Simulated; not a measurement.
# How long does PBE0 take for C2H9BN?

C2H9BN has 13 atoms, and is taken here as neutral and with spin multiplicity 2. A run at the PBE0-D4/def2-TZVPD level (229 basis functions) needed 4.5 s, on 4 threads of an Arm Neoverse V2, building on an earlier run.

Neighbour distances: C–N 1.43 Å, B–N 1.55 Å, C–H 1.10 to 1.12 Å, B–H 1.25 to 1.27 Å. Single points, computed with an electronic-structure code. Settings: def2-TZVPD (229 functions); unrestricted; no search from other starts; started from an earlier run. Each one ran with 4 threads of an Arm Neoverse V2.
- PBE-D4: 3.8 s; energy −160.99624 hartree
- r²SCAN-D4: 6.5 s; energy −161.11901 hartree
- PBE0-D4: 4.5 s; energy −161.01880 hartree

No ratio to PBE-D4 is drawn for r²SCAN-D4 or PBE0-D4, because of a start from an earlier run.

The PBE0-D4 run was launched with `dft run in.yaml --threads 4 --pin off --events-out ev --progress --plain --max-ram 3916MiB`.

Each time is the wall time of a single run on a shared host, where other jobs can slow it. The times of the program are those of a development build of December 2026. Results belong to these settings; their convergence is not shown here.
